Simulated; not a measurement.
# How long does r²SCAN take for Si3H3F?

Si3H3F (SMILES F[SiH2][Si]#[SiH]) has 7 atoms, and is taken here as neutral and with spin multiplicity 1. A run at the r²SCAN-D4/def2-SVP level (83 basis functions) finished in 1.5 s, on 2 threads of an Intel Xeon Platinum 8259CL (Cascade Lake).

Neighbour distances: Si–Si 2.26 to 2.29 Å, Si–F 1.63 Å, Si–H 1.47 to 1.51 Å. Single points, run with an electronic-structure code. Hardware for each run: 2 threads of an Intel Xeon Platinum 8259CL (Cascade Lake).

| Method | Basis | Energy (hartree) | HOMO–LUMO gap (eV) | Wall time | Notes |
| --- | --- | --- | --- | --- | --- |
| r²SCAN-D4 | def2-SVP (83 functions) | −969.57848 | 1.42 | 1.5 s | no search from other starts |
| HF | STO-3G (35 functions) | −956.45544 | – | 0.24 s |  |

No ratio is drawn from the two times, since the runs differ in settings.

The r²SCAN-D4/def2-SVP run was launched with `dft run input.yaml --threads 2 --pin off --max-ram 4350MiB --events-out events.jsonl --progress --plain --runs-dir runs`.

Times are wall-clock times, each measured once on a host shared with other jobs, which makes it rough. The times of the program are those of a development build of December 2026. Unless noted, its times include a search for a lower state from other starts. The results hold for the settings shown, and need not be converged.
